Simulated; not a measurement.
# Ge2SiH3Cl at 3 levels of theory: results, times and hardware

Ge2SiH3Cl has 7 atoms, and is taken here as neutral and with spin multiplicity 1. A run at the CCSD(T)/def2-SVP level (115 basis functions) finished in 13 s, on 2 threads of an Intel Xeon 6975P-C (Granite Rapids). Every run below took under a minute.

Neighbour distances include: Ge–Ge 2.57 Å, Ge–Cl 2.40 to 2.53 Å, Ge–Si 2.42 to 2.70 Å, Ge–H 1.84 Å. Single points, run with an electronic-structure code. Each one ran with 2 threads of an Intel Xeon 6975P-C (Granite Rapids).

| Method | Basis | Energy (hartree) | Correlation energy (hartree) | HOMO–LUMO gap (eV) | Dipole (D) | Wall time | Notes |
| --- | --- | --- | --- | --- | --- | --- | --- |
| PBE0 | def2-TZVPD (224 functions) | −4904.75849 | – | 4.03 | 1.69 | 7.5 s | also forces |
| MP2 | def2-TZVPP (222 functions) | −4901.73574 | −0.79791 | – | – | 8.7 s | 28 frozen orbitals |
| CCSD(T) | def2-SVP (115 functions) | −4900.87106 | −0.72363 | – | – | 13 s | 28 frozen orbitals |

No ratio to PBE0/def2-TZVPD is drawn for MP2/def2-TZVPP or CCSD(T)/def2-SVP, since the runs differ in settings.

The CCSD(T)/def2-SVP run was launched with `dft run input.yaml --threads 2 --pin off --max-ram 4350MiB --events-out events.jsonl --progress --plain --runs-dir runs`.

Times are wall-clock times, each measured once on a shared host, where other jobs can slow it. The times of the program are those of a development build of December 2026. Unless noted, its times include a search for a lower state from other starts. Results belong to these settings; their convergence is not shown here.
